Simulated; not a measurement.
C9H13N at 10 levels of theory: results, times and hardware

C9H13N (SMILES Cc1ccc(N(C)C)cc1) has 23 atoms, and is taken here as neutral and with spin multiplicity 1. A run at the CCSD(T)/def2-TZVPP level (492 basis functions) took 36 s, on one NVIDIA H100 GPU and 4 threads of an AMD EPYC 7R13 (Zen 3).

Neighbour distances: C–N 1.38 to 1.44 Å, C–C 1.38 to 1.50 Å, C–H 1.08 to 1.10 Å. Single points, computed with an electronic-structure code. Each one ran with one NVIDIA H100 GPU and 4 threads of an AMD EPYC 7R13 (Zen 3).

Method     Basis                       Energy (hartree)  Correlation energy (hartree)  HOMO–LUMO gap (eV)  Dipole (D)  Wall time  Notes
BLYP-D4    def2-TZVPP (492 functions)  −405.53187        –                             3.60                –           7.5 s
revPBE-D4  def2-TZVPP (492 functions)  −405.62971        –                             3.63                –           4.3 s
B97M-V     def2-TZVPP (492 functions)  −405.69081        –                             3.99                –           7.0 s
r²SCAN-D4  def2-TZVPP (492 functions)  −405.44266        –                             3.90                1.67        9.5 s      also forces
HSE06-D4   def2-TZVPP (492 functions)  −405.18257        –                             4.68                –           3.8 s
PBE0-D4    def2-TZVPP (492 functions)  −405.20768        –                             5.44                –           8.0 s
ωB97X-V    def2-TZVPP (492 functions)  −405.56206        –                             9.54                –           4.2 s
PBE-QIDH   def2-TZVPP (492 functions)  −405.12618        –                             –                   –           3.9 s      10 frozen orbitals
MP2        def2-QZVPP (960 functions)  −404.77577        −1.79474                      –                   –           7.5 s      10 frozen orbitals
CCSD(T)    def2-TZVPP (492 functions)  −404.78983        −1.82643                      –                   –           36 s       10 frozen orbitals

No ratio to BLYP-D4/def2-TZVPP is drawn for the higher levels, because of different settings or a GPU on a shared host.

The CCSD(T)/def2-TZVPP run was launched with:
    dft run in.yaml --threads 4 --pin off --events-out ev --progress --plain --max-ram 66560MiB --backend cuda --devices 0, --max-vram 37GiB

Each time is the wall time of a single run on a shared host, where other jobs can slow it. Other jobs may have used the GPU too. The times of the program are those of a development build of December 2026. Unless noted, its times include a search for a lower state from other starts. Results belong to these settings; their convergence is not shown here.
